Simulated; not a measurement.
# Timings for Cu2F4: PBE, CCSD(T) and more

Cu2F4 has 6 atoms, and is taken here as neutral and with spin multiplicity 3, which need not be its ground state. A run at the CCSD(T)/def2-SVP level (118 basis functions) needed 76 s, on 4 threads of an Arm Neoverse V1, building on an earlier run. Every run below took under five minutes.

Neighbour distances: Cu–Cu 2.86 Å, Cu–F 1.73 to 1.92 Å. Single points, computed with an electronic-structure code. Settings: unrestricted; no search from other starts. Each run used 4 threads of an Arm Neoverse V1.

| Method | Basis | Energy (hartree) | Correlation energy (hartree) | Wall time | Notes |
| --- | --- | --- | --- | --- | --- |
| PBE-D4 | def2-TZVP (214 functions) | −3679.81778 | – | 5.5 s | started from an earlier run |
| r²SCAN-D4 | def2-TZVP (214 functions) | −3680.50603 | – | 12 s | started from an earlier run |
| HF | 6-31G (90 functions) | −3675.26007 | – | 1.8 s |  |
| B3LYP-D4 | 6-31G (90 functions) | −3679.99004 | – | 4.9 s |  |
| CAM-B3LYP-D4 | def2-TZVP (214 functions) | −3680.80736 | – | 27 s | started from an earlier run |
| PBE0-D4 | def2-TZVP (214 functions) | −3679.80760 | – | 16 s | started from an earlier run |
| MP2 | def2-TZVP (214 functions) | −3677.68604 | −1.68854 | 11 s | 22 frozen orbitals; started from an earlier run |
| RPA@PBE | def2-TZVP (214 functions) | −3678.26718 | −2.55558 | 11 s | 22 frozen orbitals; started from an earlier run |
| CCSD(T) | def2-SVP (118 functions) | −3676.25739 | −1.22968 | 76 s | 22 frozen orbitals; started from an earlier run |

On like hardware and at like settings, B3LYP-D4/6-31G took about 2.8 times as long as HF/6-31G. No ratio to HF/6-31G is drawn for the other higher levels, since the runs differ in settings.

The CCSD(T)/def2-SVP run was launched with `dft run in.yaml --threads 4 --pin off --events-out ev --progress --plain --max-ram 4787MiB`.

Each time is the wall time of a single run on a shared host, where other jobs can slow it. The program was a development build of December 2026, and later builds may differ in speed. Results belong to these settings; their convergence is not shown here.
